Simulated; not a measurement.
# Timings for C2H6FO2: r²SCAN, CCSD(T) and more

C2H6FO2 (SMILES OC(F)C[OH2+]) has 11 atoms, and is taken here with a charge of +1 and with spin multiplicity 1. A run at the CCSD(T)/def2-SVP level (100 basis functions) needed 8.1 s, on 2 threads of an Arm Neoverse V2.

Neighbour distances include: C–F 1.35 Å, C–O 1.40 to 1.48 Å, C–C 1.53 Å, O–H 0.97 to 1.04 Å. Single points, computed with an electronic-structure code. Each run used 2 threads of an Arm Neoverse V2.

| Method | Basis | Energy (hartree) | Correlation energy (hartree) | HOMO–LUMO gap (eV) | Wall time | Notes |
| --- | --- | --- | --- | --- | --- | --- |
| PBE0 | def2-TZVPD (248 functions) | −329.60581 | – | 9.56 | 6.3 s | also forces |
| MP2 | def2-TZVPP (239 functions) | −329.32006 | −1.06839 | – | 5.7 s | 5 frozen orbitals |
| CCSD(T) | def2-SVP (100 functions) | −328.74869 | −0.89586 | – | 8.1 s | 5 frozen orbitals |

No ratio to PBE0/def2-TZVPD is drawn for MP2/def2-TZVPP or CCSD(T)/def2-SVP, since the runs differ in settings.

Another geometry was used too. Neighbour distances include: C–F 1.38 Å, C–O 1.38 to 1.46 Å, C–C 1.54 Å, O–H 0.97 to 1.01 Å. Single point, computed with an electronic-structure code. Settings: def2-SVP (100 functions); no search from other starts. r²SCAN-D4 took 1.4 s on 2 threads of an Arm Neoverse V2. Result: energy −329.39534 hartree.

The CCSD(T)/def2-SVP run was launched with `dft run input.yaml --threads 2 --pin off --max-ram 4350MiB --events-out events.jsonl --progress --plain --runs-dir runs`.

Each time is the wall time of a single run on a host shared with other jobs, which makes it rough. The program was a development build of December 2026, and later builds may differ in speed. Unless noted, its times include a search for a lower state from other starts. The results hold for the settings shown, and need not be converged.
